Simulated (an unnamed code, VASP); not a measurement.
# LaCd at 2 levels of theory: results, times and hardware

The system is a crystal of composition LaCd. A run at the r²SCAN level (2 atoms, 7×7×7 k mesh) took 1.9 min in VASP, with 1 MPI rank on an AMD EPYC 9R14 (Zen 4).

Starting cell: 2 atoms, space group P4/mmm, edges of 3.854, 3.854 and 3.967 Å, angles of 90°, 29.46 Å³ per atom. Relaxation of cell and atoms, computed with the unnamed code. Settings: plane waves to 420 eV with PAW; a 14×14×14 k mesh; no spin polarisation; PBE. Result: relaxed volume 30.59 Å³/atom, no gap.

Another cell: 2 atoms, space group P4/mmm, edges of 3.825, 3.825 and 3.938 Å, angles of 90°, 28.81 Å³ per atom. Single point with forces, stress and fields on a grid, computed with VASP 6.6.1. Settings: plane waves to 550 eV with PAW (Cd, La); a 7×7×7 k mesh; no spin polarisation. r²SCAN took 1.9 min with 1 MPI rank on an AMD EPYC 9R14 (Zen 4). Result: no gap, pressure 2.8 GPa.

The time of r²SCAN includes a first step with PBE, which took 21 s.

Each step of the r²SCAN run was launched with `mpirun -np 1 vasp_std > vasp.out`.

Times are wall-clock times, each measured once on a shared host, where other jobs can slow it. The unnamed code was a development build of December 2026. Results belong to these settings; their convergence is not shown here.
